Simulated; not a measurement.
# What PBE and r²SCAN cost for YbN

The system is a crystal of composition YbN. A run at the r²SCAN level (4 atoms, 12×12×8 k mesh) finished in 4.8 min, on 2 threads of an AMD EPYC 9R45 (Zen 5). Every run below took under five minutes.

Cell: 4 atoms, space group P6_3/mmc, edges of 3.373, 3.373 and 5.648 Å, angles of 90°, 90° and 120°, 13.91 Å³ per atom. Single points with forces and stress, computed with an electronic-structure code. Settings: a 12×12×8 k mesh. Each run used 2 threads of an AMD EPYC 9R45 (Zen 5).
- PBE (plane waves to 420 eV with PAW; no spin polarisation): 2.0 s; no gap, pressure −0.1 GPa
- r²SCAN (plane waves to 500 eV with PAW; spin-polarised; also populations and fields on a grid): 4.8 min; no gap, pressure −2.5 GPa, net moment 1.52 μB

No ratio is drawn from the two times, since the runs differ in settings.

The r²SCAN run was launched with `dft run input.yaml --threads 2 --pin off --max-ram 2662MiB --backend cpu --events-out ev --progress --plain --runs-dir out`.

Each time is the wall time of a single run on a shared host, where other jobs can slow it. The times of the program are those of a development build of December 2026. With spin, its times can include a search for a lower state. Results belong to these settings; their convergence is not shown here.
